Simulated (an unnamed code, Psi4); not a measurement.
# Timings for MgH2O2: PBE, CCSD(T) and more

MgH2O2 has 5 atoms, and is taken here as neutral and with spin multiplicity 1. A run at the CCSD(T)/def2-TZVPP level (122 basis functions) finished in 6.0 s in the unnamed code, on 4 threads of an Arm Neoverse V2, building on an earlier run.

Neighbour distances: Mg–O 1.77 Å, O–H 0.95 Å. Single points, computed with the unnamed code. Settings: no search from other starts. Each run used 4 threads of an Arm Neoverse V2.

| Method | Basis | Energy (hartree) | Correlation energy (hartree) | HOMO–LUMO gap (eV) | Wall time | Notes |
| --- | --- | --- | --- | --- | --- | --- |
| PBE-D4 | def2-TZVP (106 functions) | −351.59758 | – | 4.44 | 0.40 s | started from an earlier run |
| revPBE-D4 | def2-TZVP (106 functions) | −351.79020 | – | 4.48 | 0.45 s | started from an earlier run |
| r²SCAN-D4 | def2-TZVP (106 functions) | −351.78293 | – | 5.32 | 0.95 s | started from an earlier run |
| HF | 6-31G (35 functions) | −350.51754 | – | 13.09 | 0.10 s |  |
| B3LYP-D4 | def2-TZVP (106 functions) | −351.91002 | – | 6.24 | 0.50 s | started from an earlier run |
| CAM-B3LYP-D4 | def2-TZVP (106 functions) | −351.84191 | – | 9.06 | 0.55 s | started from an earlier run |
| LC-ωPBE | def2-TZVP (106 functions) | −351.72356 | – | 11.63 | 0.60 s | started from an earlier run |
| PBE-QIDH | def2-TZVP (106 functions) | −351.55946 | – | – | 1.8 s | 3 frozen orbitals; started from an earlier run; also forces |
| MP2 | def2-TZVP (106 functions) | −351.33838 | −0.68797 | – | 0.30 s | 3 frozen orbitals; started from an earlier run |
| RPA@PBE | def2-TZVP (106 functions) | −351.64770 | −1.02511 | – | 0.80 s | 3 frozen orbitals; started from an earlier run |
| CCSD(T) | def2-TZVPP (122 functions) | −351.37384 | −0.72029 | – | 6.0 s | 3 frozen orbitals; started from an earlier run |

No ratio to PBE-D4/def2-TZVP is drawn for the higher levels, because of different settings or a start from an earlier run.

Another geometry was used too. Neighbour distances: Mg–O 1.72 Å, O–H 0.95 Å. Single points, computed with Psi4 1.11.

| Method | Basis | Energy (hartree) | Correlation energy (hartree) | HOMO–LUMO gap (eV) | Dipole (D) | Notes |
| --- | --- | --- | --- | --- | --- | --- |
| SVWN5 | def2-TZVP (106 functions) | −349.85051 | – | 4.37 | 3.45 | also forces |
| TPSS | def2-TZVP (106 functions) | −351.90170 | – | 4.64 | 3.47 | also forces |
| BHLYP | def2-TZVP (106 functions) | −351.80046 | – | 8.74 | 3.84 | also forces |
| MP2 | cc-pVTZ (122 functions) | −351.19795 | −0.55815 | – | – | 3 frozen orbitals |
| CCSD | 6-311+G** (86 functions) | −351.07372 | −0.45745 | – | – | 7 frozen orbitals; Cholesky decomposition; Cholesky for correlation |

The CCSD(T)/def2-TZVPP run was launched with `dft run in.yaml --threads 4 --pin off --events-out ev --progress --plain --max-ram 3916MiB`.

Times are wall-clock times, each measured once on a host shared with other jobs, which makes it rough. The unnamed code was a development build of December 2026, and later builds may differ in speed. Results belong to these settings; their convergence is not shown here.
